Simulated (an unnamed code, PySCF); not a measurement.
# C3H5N3O: results and run times by method

C3H5N3O (SMILES COc1cnn[nH]1) has 12 atoms, and is taken here as neutral and with spin multiplicity 1. An NMR calculation at the PBE0/pcSseg-1 level (144 basis functions) took 18 s in PySCF, on 1 thread of an Intel Xeon Platinum 8488C (Sapphire Rapids).

Neighbour distances include: C–O 1.34 to 1.41 Å, N–N 1.27 to 1.34 Å, C–N 1.35 to 1.36 Å, C–C 1.38 Å. NMR calculations, run with PySCF 2.14.0 (with in-house routines). Settings: pcSseg-1 (144 functions); density fitting. Hardware for each run: 1 thread of an Intel Xeon Platinum 8488C (Sapphire Rapids).
- LDA: 14 s; mean C shielding 68.5 ppm, mean H shielding 25.36 ppm, HOMO–LUMO gap 4.91 eV
- PBE0 (also field gradients): 18 s; mean C shielding 75.2 ppm, mean H shielding 25.81 ppm, HOMO–LUMO gap 7.28 eV

No cost ratio is given, since the runs differ in settings.

Neighbour distances include: C–O 1.34 to 1.41 Å, N–N 1.27 to 1.34 Å, C–N 1.35 to 1.36 Å, C–C 1.38 Å. Single point, run with the unnamed code. Settings: def2-SVP (123 functions); no search from other starts. r²SCAN-D4 result: energy −356.28861 hartree.

The r²SCAN-D4/def2-SVP run was launched with `dft run input.yaml --threads 2 --pin off --max-ram 4350MiB --events-out events.jsonl --progress --plain --runs-dir runs`.

Times are wall-clock times, each measured once on a host shared with other jobs, which makes it rough. The unnamed code was a development build of December 2026. Results belong to these settings; their convergence is not shown here.
